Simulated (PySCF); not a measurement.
What PBE and B97-2 cost for C3H2F2OSi

C3H2F2OSi (SMILES C#CC(=O)[SiH](F)F) has 9 atoms, and is taken here as neutral and with spin multiplicity 1. An NMR calculation at the B97-2/pcSseg-2 level (287 basis functions) finished in 43 s in PySCF, on 1 thread of an Arm Neoverse V1.

Neighbour distances include: Si–F 1.61 Å, Si–C 1.92 Å, C–O 1.21 Å, C–C 1.21 to 1.45 Å. NMR calculations, computed with PySCF 2.14.0 (with in-house routines). Settings: pcSseg-2 (287 functions); density fitting. Each run used 1 thread of an Arm Neoverse V1.

Method   Mean C shielding (ppm)  Mean H shielding (ppm)  HOMO–LUMO gap (eV)  Wall time
KT2      55.8                    26.57                   2.83                52 s
PBE      42.2                    26.65                   2.58                51 s
B97-2    49.5                    26.94                   4.84                43 s
WP04     38.9                    27.40                   4.18                43 s
ωB97X-D  46.8                    26.92                   8.91                58 s

On like hardware and at like settings, ωB97X-D took about 1.1 times as long as PBE.

Times are wall-clock times, each measured once on a shared host, where other jobs can slow it. The results hold for the settings shown, and need not be converged.
